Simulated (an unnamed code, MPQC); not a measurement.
# BOF2 at 2 levels of theory: results, times and hardware

BOF2 has 4 atoms, and is taken here with a charge of +1 and with spin multiplicity 1. A run at the ωB97X/def2-TZVP level (124 basis functions) finished in 6.5 s in the unnamed code, on 2 threads of an AMD EPYC 7R13 (Zen 3). Every run below took under ten seconds.

Neighbour distances: B–F 1.31 Å, B–O 1.36 Å. Single point with forces, run with the unnamed code. Settings: def2-TZVP (124 functions). ωB97X took 6.5 s on 2 threads of an AMD EPYC 7R13 (Zen 3). Result: energy −299.33196 hartree.

Another geometry was used too. Neighbour distances: B–F 1.33 to 1.34 Å, B–O 1.28 Å. Single point, run with MPQC 2.3.1. Settings: pcseg-1 (56 functions); unrestricted; started from an earlier run. HF took 2.0 s on 1 thread of an Arm Neoverse V1. Result: energy −297.85273 hartree.

The ωB97X/def2-TZVP run was launched with `dft run in.yaml --threads 2 --pin off --events-out ev --progress --plain --max-ram 22528MiB --backend cpu`.

Times are wall-clock times, each measured once on a shared host, where other jobs can slow it. The times of the unnamed code are those of a development build of December 2026. Unless noted, its times include a search for a lower state from other starts. Results belong to these settings; their convergence is not shown here.
